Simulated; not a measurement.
# The cost of calculations on BSiNH4F

BSiNH4F has 8 atoms, and is taken here with a charge of +1 and with spin multiplicity 1. A run at the r²SCAN-D4/def2-SVP level (80 basis functions) needed 1.3 s, on 2 threads of an Arm Neoverse V2. Every run below took under ten seconds.

Neighbour distances: Si–N 1.65 Å, B–F 1.26 Å, B–N 1.29 Å, Si–H 1.45 Å. No bond of normal length joins BSiNH2F, H and H, which come within 0.81 Å. Single points, computed with an electronic-structure code. Each one ran with 2 threads of an Arm Neoverse V2.
- r²SCAN-D4 (def2-SVP, 80 functions; no search from other starts): 1.3 s; energy −470.72846 hartree, HOMO–LUMO gap 4.21 eV
- HF (STO-3G, 28 functions): 0.10 s; energy −463.89095 hartree

No cost ratio is given, since the runs differ in settings.

The r²SCAN-D4/def2-SVP run was launched with `dft run input.yaml --threads 2 --pin off --max-ram 4350MiB --events-out events.jsonl --progress --plain --runs-dir runs`.

Times are wall-clock times, each measured once on a shared host, where other jobs can slow it. The program was a development build of December 2026, and later builds may differ in speed. Unless noted, its times include a search for a lower state from other starts. Results belong to these settings; their convergence is not shown here.
